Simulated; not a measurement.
# Timings for Mo5Se10: PBE, RPA@PBE and more

Mo5Se10 has 15 atoms, and is taken here as neutral and with spin multiplicity 1. A run at the RPA@PBE/def2-SVP level (475 basis functions) took 14 s, on one NVIDIA H100 GPU and 2 threads of an AMD EPYC 7R13 (Zen 3), building on an earlier run. Every run below took under a minute.

Neighbour distances: Mo–Mo 2.50 to 3.36 Å, Mo–Se 2.26 to 2.74 Å, Se–Se 2.44 Å. Single points, run with an electronic-structure code. Settings: def2-SVP (475 functions); core potential. Each run used one NVIDIA H100 GPU and 2 threads of an AMD EPYC 7R13 (Zen 3).
- PBE-D4 (density fitting): 13 s; energy −24351.14537 hartree, HOMO–LUMO gap 0.47 eV
- revPBE-D4 (no search from other starts; density fitting; started from an earlier run): 4.2 s; energy −24352.90879 hartree, HOMO–LUMO gap 0.48 eV
- r²SCAN-D4 (no search from other starts; density fitting; started from an earlier run): 6.0 s; energy −24354.62351 hartree, HOMO–LUMO gap 0.60 eV
- PBE0-D4 (no search from other starts; density fitting; started from an earlier run): 7.0 s; energy −24351.56444 hartree, HOMO–LUMO gap 1.86 eV
- MP2 (90 frozen orbitals; no search from other starts; started from an earlier run): 28 s; energy −24338.42118 hartree, correlation energy −5.10538 hartree
- RPA@PBE (90 frozen orbitals; no search from other starts; started from an earlier run): 14 s; energy −24339.25362 hartree, correlation energy −6.22537 hartree

No ratio to PBE-D4 is drawn for the higher levels, since the runs differ in settings.

The RPA@PBE run was launched with `dft run in.yaml --threads 2 --pin off --events-out ev --progress --plain --max-ram 22528MiB --backend cuda --devices 0, --max-vram 18GiB`.

Times are wall-clock times, each measured once on a shared host, where other jobs can slow it. Other jobs may have used the GPU too. The times of the program are those of a development build of December 2026. Unless noted, its times include a search for a lower state from other starts. The results hold for the settings shown, and need not be converged.
